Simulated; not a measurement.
TiSi2H4O3F2: results and run times by method

TiSi2H4O3F2 has 12 atoms, and is taken here as neutral and with spin multiplicity 3, which need not be its ground state. A run at the PBE0-D4/def2-TZVP level (298 basis functions) needed 92 s, on 4 threads of an Arm Neoverse V2. Every run below took under five minutes.

Neighbour distances include: Ti–Si 3.21 Å, Ti–F 1.76 Å, Ti–O 1.80 Å, Si–O 1.68 to 1.69 Å. Single points, run with an electronic-structure code. Settings: def2-TZVP (298 functions); unrestricted; no search from other starts. Each run used 4 threads of an Arm Neoverse V2.

Method     Energy (hartree)  Wall time  Notes
PBE-D4     −1855.77889       15 s       started from an earlier run
r²SCAN-D4  −1856.44444       56 s       started from an earlier run
PBE0-D4    −1855.81655       92 s

No ratio to PBE-D4 is drawn for r²SCAN-D4 or PBE0-D4, because of different settings or a start from an earlier run.

The PBE0-D4 run was launched with:
    dft run in.yaml --threads 4 --pin off --events-out ev --progress --plain --max-ram 4787MiB

Each time is the wall time of a single run on a host shared with other jobs, which makes it rough. The program was a development build of December 2026, and later builds may differ in speed. Results belong to these settings; their convergence is not shown here.
